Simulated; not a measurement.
# Timings for KAlO2: PBE, HSE06 and more

The system is a crystal of composition KAlO2. A run at the HSE06 level (8 atoms, 4×4×4 k mesh) finished in 24 s, on one NVIDIA H100 GPU and 2 threads of an AMD EPYC 7R13 (Zen 3). Every run below took under a minute.

Cell: 8 atoms, space group Fd-3m, edges of 5.642 Å, angles of 60°, 15.88 Å³ per atom. Single points with forces, stress and bands on a path, run with an electronic-structure code. Settings: no spin polarisation.

| Method | Basis | k mesh | Gap (eV) | Pressure (GPa) | Wall time | Hardware | Notes |
| --- | --- | --- | --- | --- | --- | --- | --- |
| PBE | PAW, 420 eV | 6×6×6 | 3.06 | 3.2 | 3.8 s | 2 threads, AMD EPYC 7R13 (Zen 3) |  |
| r²SCAN | PAW, 500 eV | 6×6×6 | 3.72 | 0.0 | 4.7 s | 2 threads, AMD EPYC 7R13 (Zen 3) |  |
| HSE06 | PAW, 420 eV | 4×4×4 | 4.56 | 0.4 | 24 s | 1 × NVIDIA H100 + 2 threads, AMD EPYC 7R13 (Zen 3) | also fields on a grid |
| PBE0 | PAW, 420 eV | 4×4×4 | 5.30 | 0.3 | 23 s | 1 × NVIDIA H100 + 2 threads, AMD EPYC 7R13 (Zen 3) |  |

No ratio to PBE is drawn for r²SCAN, HSE06 or PBE0, since the runs differ in hardware or settings.

Starting cell: 8 atoms, space group Fd-3m, edges of 5.704 Å, angles of 60°, 16.40 Å³ per atom. Relaxation of cell and atoms, computed with an electronic-structure code. Settings: plane waves to 500 eV with PAW; a 6×6×6 k mesh; no spin polarisation. r²SCAN took 15 s on 2 threads of an AMD EPYC 7R13 (Zen 3). Result: relaxed volume 15.88 Å³/atom, gap 3.72 eV.

The r²SCAN (relaxation) run was launched with `dft run input.yaml --threads 2 --pin off --max-ram 18432MiB --backend cpu --events-out ev --progress --plain --runs-dir out`.

Each time is the wall time of a single run on a host shared with other jobs, which makes it rough. Other jobs may have used the GPU too. The program was a development build of December 2026, and later builds may differ in speed. Gaps are read on the k mesh, which can miss the band edges. The results hold for the settings shown, and need not be converged.
